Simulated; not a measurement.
# C3H12Si at 12 levels of theory: results, times and hardware

C3H12Si has 16 atoms, and is taken here as neutral and with spin multiplicity 1. A run at the CCSD(T)/def2-TZVPP level (303 basis functions) finished in 2.4 min, on 8 threads of an Arm Neoverse V1. Every run below took under five minutes.

Neighbour distances: Si–C 1.87 Å, Si–H 1.49 Å, C–H 1.09 Å. No bond of normal length joins C2H8Si and CH4, which come within 2.82 Å. The geometry need not be a minimum. Single points, run with an electronic-structure code. Each one ran with 8 threads of an Arm Neoverse V1.

| Method | Basis | Energy (hartree) | Correlation energy (hartree) | HOMO–LUMO gap (eV) | Wall time | Notes |
| --- | --- | --- | --- | --- | --- | --- |
| BLYP-D4 | def2-TZVPP (303 functions) | −411.02944 | – | – | 1.4 s |  |
| PBE-D4 | def2-TZVPP (303 functions) | −410.76843 | – | – | 1.2 s |  |
| B97M-V | def2-TZVPP (303 functions) | −411.03471 | – | – | 5.5 s |  |
| r²SCAN-D4 | def2-TZVPP (303 functions) | −410.99637 | – | – | 2.5 s |  |
| HF | STO-3G (36 functions) | −404.82795 | – | – | 0.10 s |  |
| B3LYP-D4 | def2-TZVPP (303 functions) | −411.15858 | – | – | 1.6 s |  |
| PBE0-D4 | def2-TZVPP (303 functions) | −410.82925 | – | 9.88 | 1.8 s |  |
| ωB97M-V | def2-TZVPP (303 functions) | −410.98236 | – | – | 4.9 s |  |
| PBE-QIDH | def2-TZVPP (303 functions) | −410.72500 | – | – | 3.4 s | 8 frozen orbitals |
| MP2 | def2-QZVPP (601 functions) | −410.35025 | −0.73685 | – | 17 s | 8 frozen orbitals |
| RPA@PBE | def2-TZVPP (303 functions) | −410.80554 | −1.25050 | – | 3.4 s | 8 frozen orbitals |
| CCSD(T) | def2-TZVPP (303 functions) | −410.38504 | −0.78708 | – | 2.4 min | 8 frozen orbitals |

With matching settings and hardware, PBE-QIDH/def2-TZVPP took about 2.8 times as long as PBE-D4/def2-TZVPP, RPA@PBE/def2-TZVPP about 2.8 times and CCSD(T)/def2-TZVPP about 120 times. No ratio to PBE-D4/def2-TZVPP is drawn for MP2/def2-QZVPP, since the runs differ in settings.

The CCSD(T)/def2-TZVPP run was launched with `dft run in.yaml --threads 8 --pin off --events-out ev --progress --plain --max-ram 19148MiB`.

Times are wall-clock times, each measured once on a host shared with other jobs, which makes it rough. The program was a development build of December 2026, and later builds may differ in speed. Unless noted, its times include a search for a lower state from other starts. The results hold for the settings shown, and need not be converged.
